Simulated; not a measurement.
# What PBE and PBE0 cost for Al4N4H14

Al4N4H14 has 22 atoms, and is taken here with a charge of −1 and with spin multiplicity 2. A run at the PBE0-D4/def2-SVP level (198 basis functions) needed 19 s, on 4 threads of an Arm Neoverse V1. Every run below took under a minute.

Neighbour distances: Al–N 1.92 to 2.00 Å, Al–H 1.59 to 1.61 Å, N–H 1.02 to 1.03 Å. Single points, computed with an electronic-structure code. Settings: unrestricted; no search from other starts. Hardware for each run: 4 threads of an Arm Neoverse V1.

| Method | Basis | Energy (hartree) | Wall time | Notes |
| --- | --- | --- | --- | --- |
| LDA | def2-SVPD (288 functions) | −1190.91276 | 8.0 s | density fitting; also forces |
| PBE-D4 | def2-SVP (198 functions) | −1196.12626 | 9.5 s | started from an earlier run |
| PBE0-D4 | def2-SVP (198 functions) | −1196.24921 | 19 s |  |

No ratio to PBE-D4/def2-SVP is drawn for PBE0-D4/def2-SVP, since the runs differ in settings. The highest filled level lies above zero in at least one run, where the extra charge is then held only by the finite basis.

The PBE0-D4/def2-SVP run was launched with `dft run in.yaml --threads 4 --pin off --events-out ev --progress --plain --max-ram 4787MiB`.

Times are wall-clock times, each measured once on a shared host, where other jobs can slow it. The times of the program are those of a development build of December 2026. The results hold for the settings shown, and need not be converged.
